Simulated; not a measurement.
# What PBE and CCSD(T) cost for C4H6OSi

C4H6OSi (SMILES C=C1OC=C[SiH2]1) has 12 atoms, and is taken here as neutral and with spin multiplicity 1. A run at the CCSD(T)/def2-TZVPP level (281 basis functions) needed 2.2 min, on 4 threads of an Intel Xeon Platinum 8488C (Sapphire Rapids).

Neighbour distances include: Si–C 1.84 to 1.89 Å, C–O 1.36 to 1.39 Å, C–C 1.33 to 1.34 Å, Si–H 1.49 Å. Single points, computed with an electronic-structure code. Hardware for each run: 4 threads of an Intel Xeon Platinum 8488C (Sapphire Rapids).

| Method | Basis | Energy (hartree) | Correlation energy (hartree) | HOMO–LUMO gap (eV) | Dipole (D) | Wall time | Notes |
| --- | --- | --- | --- | --- | --- | --- | --- |
| PBE-D4 | def2-TZVPP (281 functions) | −520.37849 | – | 3.79 | 0.38 | 2.4 s | also forces |
| r²SCAN-D4 | def2-TZVPP (281 functions) | −520.64858 | – | 4.17 | 0.40 | 3.6 s | also forces |
| PBE0-D4 | def2-TZVPP (281 functions) | −520.41848 | – | 5.84 | – | 2.8 s |  |
| ωB97M-V | def2-TZVPP (281 functions) | −520.69194 | – | 10.03 | 0.52 | 8.5 s | also forces |
| ωB97X-V | def2-TZVPP (281 functions) | −520.68558 | – | 10.23 | – | 6.0 s |  |
| B2PLYP | def2-TZVPP (281 functions) | −520.49169 | – | – | – | 5.5 s | 10 frozen orbitals |
| MP2 | def2-QZVPP (535 functions) | −519.87918 | −1.04693 | – | – | 23 s | 10 frozen orbitals |
| CCSD(T) | def2-TZVPP (281 functions) | −519.88062 | −1.06742 | – | – | 2.2 min | 10 frozen orbitals |

On like hardware and at like settings, r²SCAN-D4/def2-TZVPP took about 1.5 times as long as PBE-D4/def2-TZVPP, and ωB97M-V/def2-TZVPP about 3.5 times. No ratio to PBE-D4/def2-TZVPP is drawn for the other higher levels, since the runs differ in settings.

The CCSD(T)/def2-TZVPP run was launched with `dft run in.yaml --threads 4 --pin off --events-out ev --progress --plain --max-ram 10444MiB`.

Each time is the wall time of a single run on a host shared with other jobs, which makes it rough. The times of the program are those of a development build of December 2026. Unless noted, its times include a search for a lower state from other starts. Results belong to these settings; their convergence is not shown here.
